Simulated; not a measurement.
# What PBE and PBE0 cost for CH3F3NNb

CH3F3NNb has 9 atoms, and is taken here with a charge of +1 and with spin multiplicity 2. A run at the PBE0-D4/def2-TZVP level (213 basis functions) needed 18 s, on 4 threads of an Arm Neoverse V2.

Neighbour distances: Nb–F 1.87 Å, Nb–N 1.73 Å, C–N 1.42 Å, C–H 1.10 Å. Single points, run with an electronic-structure code. Settings: def2-TZVP (213 functions); unrestricted; no search from other starts; core potential. Hardware for each run: 4 threads of an Arm Neoverse V2.
- PBE-D4 (started from an earlier run): 9.0 s; energy −450.86750 hartree
- PBE0-D4: 18 s; energy −450.80492 hartree
- ωB97X-V (started from an earlier run): 38 s; energy −451.03352 hartree

No ratio to PBE-D4 is drawn for PBE0-D4 or ωB97X-V, because of different settings or a start from an earlier run.

The PBE0-D4 run was launched with `dft run in.yaml --threads 4 --pin off --events-out ev --progress --plain --max-ram 4787MiB`.

Times are wall-clock times, each measured once on a host shared with other jobs, which makes it rough. The program was a development build of December 2026, and later builds may differ in speed. Results belong to these settings; their convergence is not shown here.
